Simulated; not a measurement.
What PBE and PBE0 cost for ThRh2Ge2

The system is a crystal of composition ThRh2Ge2. A run at the PBE0-D4 level (5 atoms, 6×6×6 k mesh) finished in 2.0 min, on 8 threads of an Arm Neoverse V1.

Cell: 5 atoms, space group I4/mmm, edges of 5.967 Å, angles of 139.2°, 139.2° and 59.1°, 17.97 Å³ per atom. Single points with forces, stress, populations and fields on a grid, computed with an electronic-structure code. Settings: plane waves to 420 eV with PAW; a 6×6×6 k mesh; no spin polarisation. Each run used 8 threads of an Arm Neoverse V1.

Method   Gap (eV)  Pressure (GPa)  Largest force (eV/Å)  Wall time  Notes
PBE      none      3.6             0.008                 2.6 s
PBE0-D4  none      −6.0            0.187                 2.0 min    also DOS

No ratio is drawn from the two times, since the runs differ in settings.

The PBE0-D4 run was launched with:
    dft run input.yaml --threads 8 --pin off --max-ram 12288MiB --backend cpu --events-out ev --progress --plain --runs-dir out

Times are wall-clock times, each measured once on a host shared with other jobs, which makes it rough. The program was a development build of December 2026, and later builds may differ in speed. The results hold for the settings shown, and need not be converged.
